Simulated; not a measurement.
The cost of calculations on NaTb2Sc2FeO9

The system is a crystal of composition NaTb2Sc2FeO9. A run at the r²SCAN level (15 atoms, 7×7×2 k mesh) finished in 16 min, on 8 threads of an Intel Xeon Platinum 8581C (Emerald Rapids).

Cell: 15 atoms, space group P4mm, edges of 3.807, 3.807 and 13.036 Å, angles of 90°, 12.60 Å³ per atom. Single points with forces, stress and bands on a path, computed with an electronic-structure code. Settings: a 7×7×2 k mesh; spin-polarised.

Method  Basis        Gap (eV)  Pressure (GPa)  Net moment (μB)  Wall time  Hardware
PBEsol  PAW, 420 eV  none      −5.8            15.69            19 min     8 threads, Arm Neoverse V1
revPBE  PAW, 420 eV  none      3.0             15.68            11 min     8 threads, Arm Neoverse V1
r²SCAN  PAW, 500 eV  none      −3.6            15.90            16 min     8 threads, Intel Xeon Platinum 8581C (Emerald Rapids)

No ratio to PBEsol is drawn for r²SCAN, since the runs differ in hardware and settings.

The r²SCAN run was launched with:
    dft run input.yaml --threads 8 --pin off --max-ram 20480MiB --backend cpu --events-out ev --progress --plain --runs-dir out

Times are wall-clock times, each measured once on a shared host, where other jobs can slow it. The program was a development build of December 2026, and later builds may differ in speed. With spin, its times can include a search for a lower state. Some runs may not have reached the lowest state. Results belong to these settings; their convergence is not shown here.
